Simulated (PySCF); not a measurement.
# C3H5BrOSi at 5 levels of theory: results, times and hardware

C3H5BrOSi (SMILES O=C=C([SiH3])CBr) has 11 atoms, and is taken here as neutral and with spin multiplicity 1. An NMR calculation at the B3LYP/pcSseg-1 level (158 basis functions) needed 19 s in PySCF, on 1 thread of an Arm Neoverse V1.

Neighbour distances include: C–Br 1.97 Å, Si–C 1.87 Å, C–O 1.16 Å, C–C 1.32 to 1.49 Å. NMR calculations, computed with PySCF 2.14.0 (with in-house routines). Settings: pcSseg-1 (158 functions); density fitting. Hardware for each run: 1 thread of an Arm Neoverse V1.

| Method | Mean C shielding (ppm) | Mean H shielding (ppm) | HOMO–LUMO gap (eV) | Wall time |
| --- | --- | --- | --- | --- |
| KT2 | 106.6 | 26.66 | 3.58 | 24 s |
| PBE | 100.5 | 26.71 | 3.55 | 24 s |
| B3LYP | 98.3 | 27.06 | 5.29 | 19 s |
| LC-ωPBE | 109.0 | 27.20 | 10.66 | 32 s |
| PBE0 | 104.5 | 26.90 | 5.75 | 18 s |

With matching settings and hardware, PBE0 took about 0.76 times as long as PBE. A ratio under one can come from fewer iterations or a quieter host.

Times are wall-clock times, each measured once on a shared host, where other jobs can slow it. The results hold for the settings shown, and need not be converged.
